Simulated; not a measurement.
How long does r²SCAN take for C2H8BSeZn?

C2H8BSeZn has 13 atoms, and is taken here with a charge of +1 and with spin multiplicity 1. A run at the r²SCAN-D4/def2-SVP level (145 basis functions) needed 6.6 s, on 2 threads of an Intel Xeon at 2.5 GHz (Skylake/Cascade Lake). Every run below took under ten seconds.

Neighbour distances include: C–Se 1.95 Å, B–Se 2.02 Å, Zn–B 2.10 Å, C–H 1.09 Å. Single points, computed with an electronic-structure code. Each one ran with 2 threads of an Intel Xeon at 2.5 GHz (Skylake/Cascade Lake).

Method     Basis                     Energy (hartree)  Wall time  Notes
r²SCAN-D4  def2-SVP (145 functions)  −4285.84372       6.6 s      no search from other starts
HF         STO-3G (59 functions)     −4234.53788       9.6 s

No ratio is drawn from the two times, since the runs differ in settings.

The r²SCAN-D4/def2-SVP run was launched with:
    dft run input.yaml --threads 2 --pin off --max-ram 4350MiB --events-out events.jsonl --progress --plain --runs-dir runs

Times are wall-clock times, each measured once on a shared host, where other jobs can slow it. The program was a development build of December 2026, and later builds may differ in speed. Unless noted, its times include a search for a lower state from other starts. Results belong to these settings; their convergence is not shown here.
